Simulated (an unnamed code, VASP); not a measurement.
The cost of calculations on CdIn2Se4

The system is a crystal of composition CdIn2Se4. A run at the r²SCAN level (14 atoms, 5×5×5 k mesh) finished in 21 min in VASP, with 1 MPI rank on an Intel Xeon Platinum 8375C (Ice Lake).

Cell: 14 atoms, space group Fd-3m, edges of 8.186 Å, angles of 60°, 27.70 Å³ per atom. Single points with forces, stress and field gradients, run with VASP 6.6.1. Settings: no spin polarisation. Each one ran with 1 MPI rank on an Intel Xeon Platinum 8375C (Ice Lake).

Method  Basis                       k mesh  Gap (eV)  Pressure (GPa)  Largest force (eV/Å)  Wall time
PBE     PAW (Cd, In_d, Se), 400 eV  4×4×4   0.03      −0.1            0.001                 6.5 min
r²SCAN  PAW (Cd, In_d, Se), 440 eV  5×5×5   0.57      −1.9            0.041                 21 min

No ratio is drawn from the two times, since the runs differ in settings. The time of r²SCAN includes a first step with PBE, which took 4.7 min.

Starting cell: 14 atoms, space group Fd-3m, edges of 8.141 Å, angles of 60°, 27.25 Å³ per atom. Relaxation of the atoms, run with the unnamed code. Further output: DOS, Bader charges, populations and fields on a grid. Settings: plane waves to 500 eV with PAW; a 4×4×4 k mesh; no spin polarisation; started from an earlier run. Result: gap 0.65 eV.

Each step of the r²SCAN (VASP) run was launched with:
    mpirun -np 1 vasp_std > vasp.out

Times are wall-clock times, each measured once on a shared host, where other jobs can slow it. The unnamed code was a development build of December 2026. Gaps are read on the k mesh, which can miss the band edges. Results belong to these settings; their convergence is not shown here.
